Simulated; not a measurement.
# As2S2: results and run times by method

As2S2 has 4 atoms, and is taken here as neutral and with spin multiplicity 1. A run at the CCSD(T)/def2-TZVPP level (180 basis functions) needed 92 s, on 4 threads of an Arm Neoverse N1, building on an earlier run. Every run below took under five minutes.

Neighbour distances: As–As 2.34 Å, As–S 2.30 to 2.31 Å. Single points, computed with an electronic-structure code. Settings: no search from other starts. Hardware for each run: 4 threads of an Arm Neoverse N1.

| Method | Basis | Energy (hartree) | Correlation energy (hartree) | HOMO–LUMO gap (eV) | Dipole (D) | Wall time | Notes |
| --- | --- | --- | --- | --- | --- | --- | --- |
| PBE-D4 | def2-TZVP (170 functions) | −5267.24976 | – | 2.67 | 1.52 | 3.0 s | started from an earlier run; also forces |
| B97M-V | def2-TZVP (170 functions) | −5267.20289 | – | 3.09 | – | 11 s | started from an earlier run |
| r²SCAN-D4 | def2-TZVP (170 functions) | −5268.16796 | – | 2.93 | – | 7.0 s | started from an earlier run |
| HF | STO-3G (54 functions) | −5204.96774 | – | 10.82 | – | 0.35 s |  |
| PBE0-D4 | def2-TZVP (170 functions) | −5267.42481 | – | 4.44 | – | 5.5 s | started from an earlier run |
| ωB97M-V | def2-TZVP (170 functions) | −5267.94555 | – | 8.31 | – | 12 s | started from an earlier run |
| MP2 | def2-TZVP (170 functions) | −5264.39335 | −0.86036 | – | – | 3.8 s | 28 frozen orbitals; started from an earlier run |
| RPA@PBE | def2-TZVP (170 functions) | −5264.76866 | −1.30826 | – | – | 5.0 s | 28 frozen orbitals; started from an earlier run |
| CCSD(T) | def2-TZVPP (180 functions) | −5264.45743 | −0.92435 | – | – | 92 s | 28 frozen orbitals; started from an earlier run |

No ratio to PBE-D4/def2-TZVP is drawn for the higher levels, since the runs differ in settings.

The CCSD(T)/def2-TZVPP run was launched with `dft run in.yaml --threads 4 --pin off --events-out ev --progress --plain --max-ram 4787MiB`.

Times are wall-clock times, each measured once on a shared host, where other jobs can slow it. The times of the program are those of a development build of December 2026. The results hold for the settings shown, and need not be converged.
